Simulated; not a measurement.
# How long does r²SCAN take for BSi2SbH6?

BSi2SbH6 (SMILES B[SiH2][Sb]=[SiH2]) has 10 atoms, and is taken here as neutral and with spin multiplicity 1. A run at the r²SCAN-D4/def2-SVP level (106 basis functions) finished in 1.2 s, on 2 threads of an Intel Xeon 6975P-C (Granite Rapids). Every run below took under ten seconds.

Neighbour distances: Si–Sb 2.38 to 2.59 Å, B–Si 1.92 Å, Si–H 1.46 to 1.47 Å, B–H 1.17 Å. Single points, computed with an electronic-structure code. Each one ran with 2 threads of an Intel Xeon 6975P-C (Granite Rapids).
- r²SCAN-D4 (def2-SVP, 106 functions; no search from other starts; core potential): 1.2 s; energy −847.44594 hartree, HOMO–LUMO gap 2.32 eV
- HF (STO-3G, 56 functions): 0.42 s; energy −6850.38424 hartree

No cost ratio is given, since the runs differ in settings.

The r²SCAN-D4/def2-SVP run was launched with `dft run input.yaml --threads 2 --pin off --max-ram 4350MiB --events-out events.jsonl --progress --plain --runs-dir runs`.

Times are wall-clock times, each measured once on a shared host, where other jobs can slow it. The program was a development build of December 2026, and later builds may differ in speed. Unless noted, its times include a search for a lower state from other starts. The results hold for the settings shown, and need not be converged.
